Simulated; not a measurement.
# How long does B2PLYP take for C3H5BO4?

C3H5BO4 has 13 atoms, and is taken here with a charge of +1 and with spin multiplicity 2. A run at the B2PLYP/def2-TZVPD level (353 basis functions) needed 2.7 min, on 4 threads of an AMD EPYC 7R43 (Zen 3). Every run below took under five minutes.

Neighbour distances include: C–O 1.05 to 1.31 Å, B–O 1.24 to 1.72 Å, C–C 1.36 to 1.42 Å, O–H 1.02 to 1.11 Å. The geometry need not be a minimum. Single point, run with an electronic-structure code. Settings: def2-TZVPP (318 functions); unrestricted; density fitting. PBEsol-D4 took 19 s on 4 threads of an AMD EPYC 7R43 (Zen 3). Result: energy −440.76820 hartree.

Another geometry was used too. Neighbour distances include: C–O 1.22 Å, B–O 1.33 to 1.51 Å, C–C 1.33 Å, O–H 0.92 Å. The geometry need not be a minimum. Single point with forces, computed with an electronic-structure code. Settings: def2-TZVPD (353 functions); unrestricted. B2PLYP (8 frozen orbitals) took 2.7 min on 4 threads of an AMD EPYC 7R43 (Zen 3). Result: energy −442.66991 hartree.

The B2PLYP/def2-TZVPD run was launched with `dft run in.yaml --threads 4 --pin off --events-out ev --progress --plain --max-ram 11315MiB`.

Times are wall-clock times, each measured once on a shared host, where other jobs can slow it. The times of the program are those of a development build of December 2026. Unless noted, its times include a search for a lower state from other starts. Results belong to these settings; their convergence is not shown here.
